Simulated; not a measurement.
Timings for C4H6N2Se: HF and r²SCAN

C4H6N2Se (SMILES CCc1c[se]nn1) has 13 atoms, and is taken here as neutral and with spin multiplicity 1. A run at the r²SCAN-D4/def2-SVP level (146 basis functions) finished in 2.5 s, on 4 threads of an Arm Neoverse V1. Every run below took under ten seconds.

Neighbour distances include: N–Se 1.84 Å, C–Se 1.83 Å, N–N 1.24 Å, C–N 1.35 Å. Single points, computed with an electronic-structure code. Hardware for each run: 4 threads of an Arm Neoverse V1.

Method     Basis                     Energy (hartree)  Wall time  Notes
r²SCAN-D4  def2-SVP (146 functions)  −2666.40525       2.5 s      no search from other starts
HF         STO-3G (54 functions)     −2634.10244       0.33 s

No ratio is drawn from the two times, since the runs differ in settings.

The r²SCAN-D4/def2-SVP run was launched with:
    dft run input.yaml --threads 4 --pin off --max-ram 7830MiB --events-out events.jsonl --progress --plain --runs-dir runs

Times are wall-clock times, each measured once on a shared host, where other jobs can slow it. The times of the program are those of a development build of December 2026. Unless noted, its times include a search for a lower state from other starts. Results belong to these settings; their convergence is not shown here.
